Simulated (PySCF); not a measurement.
What CAM-B3LYP and PBE0 cost for C4H9PSSi2

C4H9PSSi2 (SMILES [SiH3]P[SiH2]c1cccs1) has 17 atoms, and is taken here as neutral and with spin multiplicity 1. An NMR calculation at the PBE0/pcSseg-1 level (209 basis functions) finished in 77 s in PySCF, on 1 thread of an Arm Neoverse N1. Every run below took under five minutes.

Neighbour distances include: Si–P 2.26 to 2.27 Å, C–S 1.71 to 1.73 Å, Si–C 1.86 Å, C–C 1.37 to 1.42 Å. NMR calculations, computed with PySCF 2.14.0 (with in-house routines). Settings: pcSseg-1 (209 functions); density fitting. Each run used 1 thread of an Arm Neoverse N1.

Method     Mean C shielding (ppm)  Mean H shielding (ppm)  HOMO–LUMO gap (eV)  Wall time  Notes
CAM-B3LYP  40.3                    26.49                   8.28                93 s
PBE0       45.9                    26.18                   6.02                77 s       continuum solvent, dichloromethane

No ratio is drawn from the two times, since the runs differ in settings.

Each time is the wall time of a single run on a host shared with other jobs, which makes it rough. Results belong to these settings; their convergence is not shown here.
